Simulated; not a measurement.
Timings for MgHSF: r²SCAN and PBE0

MgHSF (SMILES [F][Mg][SH]) has 4 atoms, and is taken here as neutral and with spin multiplicity 3, which need not be its ground state. A run at the PBE0/def2-TZVPD level (130 basis functions) needed 4.8 s, on 2 threads of an AMD EPYC 7R43 (Zen 3).

Neighbour distances: Mg–S 2.30 Å, Mg–F 1.76 Å, S–H 1.35 Å. Single point, computed with an electronic-structure code. Settings: def2-TZVPD (130 functions); unrestricted. PBE0 took 4.8 s on 2 threads of an AMD EPYC 7R43 (Zen 3). Result: energy −698.38317 hartree.

Another geometry was used too. Neighbour distances: Mg–S 2.28 Å, Mg–F 1.71 Å, S–H 1.33 Å. Single point, computed with an electronic-structure code. Settings: def2-SVP (55 functions); unrestricted; no search from other starts. r²SCAN-D4 took 2.2 s on 2 threads of an AMD EPYC 7R43 (Zen 3). Result: energy −698.29756 hartree.

The PBE0/def2-TZVPD run was launched with:
    dft run input.yaml --threads 2 --pin off --max-ram 5220MiB --events-out events.jsonl --progress --plain --runs-dir runs

Each time is the wall time of a single run on a host shared with other jobs, which makes it rough. The program was a development build of December 2026, and later builds may differ in speed. Unless noted, its times include a search for a lower state from other starts. Results belong to these settings; their convergence is not shown here.
